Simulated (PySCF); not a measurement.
# What M06-2X and PBE0 cost for C4H6N

C4H6N (SMILES C[CH-]CC#N) has 11 atoms, and is taken here with a charge of −1 and with spin multiplicity 1. A run at the PBE0-D3(BJ)/ma-def2-TZVP level (211 basis functions) needed 10 s in PySCF, on 1 thread of an Intel Xeon Platinum 8488C (Sapphire Rapids). Every run below took under a minute.

Neighbour distances: C–N 1.17 Å, C–C 1.49 to 1.51 Å, C–H 1.10 to 1.13 Å. Single points, computed with PySCF 2.14.0 (with in-house routines). Settings: ma-def2-TZVP (211 functions); density fitting.
- M06-2X: 22 s on 1 thread of an Arm Neoverse V1; energy −210.71300 hartree, HOMO–LUMO gap 3.36 eV
- PBE0-D3(BJ) (continuum solvent, diethylether): 10 s on 1 thread of an Intel Xeon Platinum 8488C (Sapphire Rapids); energy −210.62425 hartree, HOMO–LUMO gap 3.65 eV

No cost ratio is given, since the runs differ in hardware and settings.

Each time is the wall time of a single run on a shared host, where other jobs can slow it. The results hold for the settings shown, and need not be converged.
